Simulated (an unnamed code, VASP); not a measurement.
# The cost of calculations on InBi

The system is a crystal of composition InBi. A run at the r²SCAN level (2 atoms, 11×11×11 k mesh) finished in 7.0 min in VASP, with 1 MPI rank on an AMD EPYC (Zen 5).

Cell: 2 atoms, space group R-3m, edges of 3.700, 3.700 and 5.024 Å, angles of 68.4°, 111.6° and 120°, 26.95 Å³ per atom. Single points with forces and stress, computed with VASP 6.6.1. Settings: no spin polarisation.

| Method | Basis | k mesh | Gap (eV) | Pressure (GPa) | Wall time | Hardware |
| --- | --- | --- | --- | --- | --- | --- |
| RPBE | PAW (Bi_d, In_d), 500 eV | 6×6×6 | none | 10.1 | 18 s | 1 MPI rank, Intel Xeon |
| r²SCAN | PAW (Bi_d, In_d), 550 eV | 11×11×11 | none | 7.2 | 7.0 min | 1 MPI rank, AMD EPYC (Zen 5) |

No cost ratio is given, since the runs differ in hardware and settings. The time of r²SCAN includes a first step with PBE, which took 77 s.

Starting cell: 2 atoms, space group R-3m, edges of 3.755, 3.755 and 5.062 Å, angles of 111.8°, 111.8° and 60°, 27.94 Å³ per atom. Relaxation of cell and atoms, computed with the unnamed code. Further output: DOS, Bader charges, populations and fields on a grid. Settings: plane waves to 500 eV with PAW; an 8×8×8 k mesh; no spin polarisation; started from an earlier run. r²SCAN result: relaxed volume 30.73 Å³/atom, no gap.

Each step of the r²SCAN (VASP) run was launched with `mpirun -np 1 vasp_std > vasp.out`.

Times are wall-clock times, each measured once on a shared host, where other jobs can slow it. The unnamed code was a development build of December 2026. Results belong to these settings; their convergence is not shown here.
